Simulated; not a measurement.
# The cost of calculations on MnH2S2

MnH2S2 has 5 atoms, and is taken here with a charge of +1 and with spin multiplicity 5, which need not be its ground state. A run at the CCSD(T)/def2-TZVPP level (176 basis functions) finished in 3.7 min, on 2 threads of an Intel Xeon 6975P-C (Granite Rapids), building on an earlier run. Every run below took under five minutes.

Neighbour distances: Mn–S 2.25 Å, S–H 1.36 Å. Single points, computed with an electronic-structure code. Settings: unrestricted; no search from other starts; started from an earlier run. Each run used 2 threads of an Intel Xeon 6975P-C (Granite Rapids).

| Method | Basis | Energy (hartree) | Correlation energy (hartree) | Wall time | Notes |
| --- | --- | --- | --- | --- | --- |
| PBE-D4 | def2-TZVP (131 functions) | −1947.80184 | – | 2.2 s |  |
| revPBE-D4 | def2-TZVP (131 functions) | −1948.14475 | – | 2.0 s |  |
| r²SCAN-D4 | def2-TZVP (131 functions) | −1948.30595 | – | 4.3 s |  |
| HF | def2-TZVP (131 functions) | −1945.87850 | – | 2.8 s |  |
| BHLYP-D4 | def2-TZVP (131 functions) | −1948.33808 | – | 8.5 s |  |
| PBE0-D4 | def2-TZVP (131 functions) | −1947.87905 | – | 3.6 s |  |
| ωB97M-V | def2-TZVP (131 functions) | −1948.23359 | – | 23 s |  |
| CCSD(T) | def2-TZVPP (176 functions) | −1946.73317 | −0.85123 | 3.7 min | 15 frozen orbitals |

No ratio to PBE-D4/def2-TZVP is drawn for the higher levels, because of different settings or a start from an earlier run. ⟨S²⟩ of the unrestricted determinant reaches 7.02, against 6.00 for a pure spin state.

The CCSD(T)/def2-TZVPP run was launched with `dft run in.yaml --threads 2 --pin off --events-out ev --progress --plain --max-ram 4352MiB`.

Each time is the wall time of a single run on a host shared with other jobs, which makes it rough. The times of the program are those of a development build of December 2026. Results belong to these settings; their convergence is not shown here.
